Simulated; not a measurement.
# How long does CCSD(T) take for C2H8BSi?

C2H8BSi (SMILES CBC[SiH2]) has 12 atoms, and is taken here as neutral and with spin multiplicity 2. A run at the CCSD(T)/def2-SVP level (100 basis functions) took 20 s, on 2 threads of an Arm Neoverse V2.

Neighbour distances include: Si–C 1.90 Å, B–C 1.56 to 1.57 Å, Si–H 1.49 to 1.50 Å, C–H 1.10 to 1.11 Å. Single points, computed with an electronic-structure code. Settings: unrestricted. Each one ran with 2 threads of an Arm Neoverse V2.
- PBE0 (def2-TZVPD, 226 functions; also forces): 12 s; energy −395.10485 hartree, dipole 0.76 D
- MP2 (def2-TZVPP, 247 functions; 8 frozen orbitals): 7.2 s; energy −394.58665 hartree, correlation energy −0.56421 hartree
- CCSD(T) (def2-SVP, 100 functions; 8 frozen orbitals): 20 s; energy −394.34446 hartree, correlation energy −0.53657 hartree

No ratio to PBE0/def2-TZVPD is drawn for MP2/def2-TZVPP or CCSD(T)/def2-SVP, since the runs differ in settings.

Another geometry was used too. Neighbour distances include: Si–C 1.91 Å, B–C 1.55 to 1.58 Å, Si–H 1.46 Å, C–H 1.09 Å. Single point, run with an electronic-structure code. Settings: def2-SVP (100 functions); unrestricted; no search from other starts. r²SCAN-D4 took 3.0 s on 2 threads of an Arm Neoverse V2. Result: energy −395.05346 hartree.

The CCSD(T)/def2-SVP run was launched with `dft run input.yaml --threads 2 --pin off --max-ram 4350MiB --events-out events.jsonl --progress --plain --runs-dir runs`.

Times are wall-clock times, each measured once on a shared host, where other jobs can slow it. The times of the program are those of a development build of December 2026. Unless noted, its times include a search for a lower state from other starts. The results hold for the settings shown, and need not be converged.
